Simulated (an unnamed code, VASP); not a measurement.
# Mo2Rh at 2 levels of theory: results, times and hardware

The system is a crystal of composition Mo2Rh. A relaxation of cell and atoms at the r²SCAN level (3 atoms, 12×12×18 k mesh) finished in 1.9 min in the unnamed code, on 1 thread of an Arm Neoverse V2.

Starting cell: 3 atoms, space group P6/mmm, edges of 4.413, 4.413 and 2.675 Å, angles of 90°, 90° and 120°, 15.04 Å³ per atom. Relaxation of cell and atoms, computed with the unnamed code. Further output: fields on a grid. Settings: plane waves to 500 eV with PAW; a 12×12×18 k mesh; no spin polarisation. r²SCAN took 1.9 min on 1 thread of an Arm Neoverse V2. Result: relaxed volume 15.06 Å³/atom, no gap.

Another cell: 3 atoms, space group P6/mmm, edges of 4.432, 4.432 and 2.700 Å, angles of 90°, 90° and 120°, 15.31 Å³ per atom. Single point with forces and stress, run with VASP 6.6.1. Settings: plane waves to 500 eV with PAW (Mo_sv, Rh_pv); a 12×12×18 k mesh; no spin polarisation; LDA+U (U = 8 eV on Rh) with 1 MPI rank on an Intel Xeon Platinum 8375C (Ice Lake). Result: no gap, pressure −16.8 GPa.

The r²SCAN run was launched with `dft run input.yaml --threads 1 --pin off --max-ram 2560MiB --backend cpu --events-out ev --progress --plain --runs-dir out`.

Times are wall-clock times, each measured once on a shared host, where other jobs can slow it. The unnamed code was a development build of December 2026, and later builds may differ in speed. The results hold for the settings shown, and need not be converged.
